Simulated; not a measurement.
Timings for GaSiH3BrCl: HF and r²SCAN

GaSiH3BrCl has 7 atoms, and is taken here as neutral and with spin multiplicity 1. A run at the r²SCAN-D4/def2-SVP level (115 basis functions) needed 2.1 s, on 2 threads of an Intel Xeon Platinum 8375C (Ice Lake). Every run below took under ten seconds.

Neighbour distances include: Ga–Br 2.27 Å, Ga–Cl 2.36 Å, Ga–Si 2.76 Å, Si–Cl 2.17 Å. Single points, computed with an electronic-structure code. Each run used 2 threads of an Intel Xeon Platinum 8375C (Ice Lake).

Method     Basis                     Energy (hartree)  HOMO–LUMO gap (eV)  Wall time  Notes
r²SCAN-D4  def2-SVP (115 functions)  −5249.66737       2.66                2.1 s      no search from other starts
HF         STO-3G (57 functions)     −5187.52172       –                   0.46 s

No cost ratio is given, since the runs differ in settings.

The r²SCAN-D4/def2-SVP run was launched with:
    dft run input.yaml --threads 2 --pin off --max-ram 4350MiB --events-out events.jsonl --progress --plain --runs-dir runs

Times are wall-clock times, each measured once on a shared host, where other jobs can slow it. The program was a development build of December 2026, and later builds may differ in speed. Unless noted, its times include a search for a lower state from other starts. Results belong to these settings; their convergence is not shown here.
